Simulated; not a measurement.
What PBE and CCSDT(Q) cost for GaAlHCl

GaAlHCl has 4 atoms, and is taken here with a charge of +1 and with spin multiplicity 4, which need not be its ground state. A run at the CCSDT(Q)/cc-pVDZ level (68 basis functions) took 2.5 min, on 1 thread of an Arm Neoverse V1. Every run below took under five minutes.

Neighbour distances: Ga–Cl 2.14 Å, Ga–Al 2.39 Å, Al–H 1.59 Å. Single points, run with an electronic-structure code. Hardware for each run: 1 thread of an Arm Neoverse V1.

Method    Basis                    Energy (hartree)  Correlation energy (hartree)  Wall time  Notes
PBE       cc-pVDZ (68 functions)   −2627.05070       –                             23 s       unrestricted
B97M-V    cc-pVDZ (68 functions)   −2627.11220       –                             98 s       unrestricted
r²SCAN    cc-pVDZ (68 functions)   −2627.59462       –                             62 s       unrestricted; also forces
HF        cc-pVDZ (68 functions)   −2624.86807       –                             9.5 s      unrestricted
B3LYP     cc-pVDZ (68 functions)   −2627.74198       –                             18 s       unrestricted
r²SCAN0   cc-pVDZ (68 functions)   −2627.55679       –                             16 s       unrestricted
ωB97M-V   cc-pVDZ (68 functions)   −2627.50297       –                             39 s       unrestricted; also forces
B2PLYP    cc-pVDZ (68 functions)   −2626.97378       –                             15 s       24 frozen orbitals; unrestricted
MP2       def2-SVP (73 functions)  −2624.62421       −0.20792                      44 s       24 frozen orbitals; restricted open-shell
RPA@PBE   cc-pVDZ (68 functions)   −2625.23654       −0.42212                      29 s       24 frozen orbitals; unrestricted
CCSD(T)   cc-pVDZ (68 functions)   −2625.11874       −0.25066                      80 s       24 frozen orbitals; unrestricted
CCSDT(Q)  cc-pVDZ (68 functions)   −2625.12161       −0.25354                      2.5 min    24 frozen orbitals; unrestricted

No ratio to PBE/cc-pVDZ is drawn for the higher levels, because of different settings or searches for a lower state. CCSDT(Q)/cc-pVDZ lies 2.87 millihartree below CCSD(T)/cc-pVDZ. The T1 diagnostic reaches 0.045, so coupled cluster is less dependable here than usual.

The CCSDT(Q)/cc-pVDZ run was launched with:
    dft run in.yaml --threads 1 --pin off --events-out ev --progress --plain --max-ram 2393MiB

Each time is the wall time of a single run on a host shared with other jobs, which makes it rough. The program was a development build of December 2026, and later builds may differ in speed. Unless noted, its times include a search for a lower state from other starts. Results belong to these settings; their convergence is not shown here.
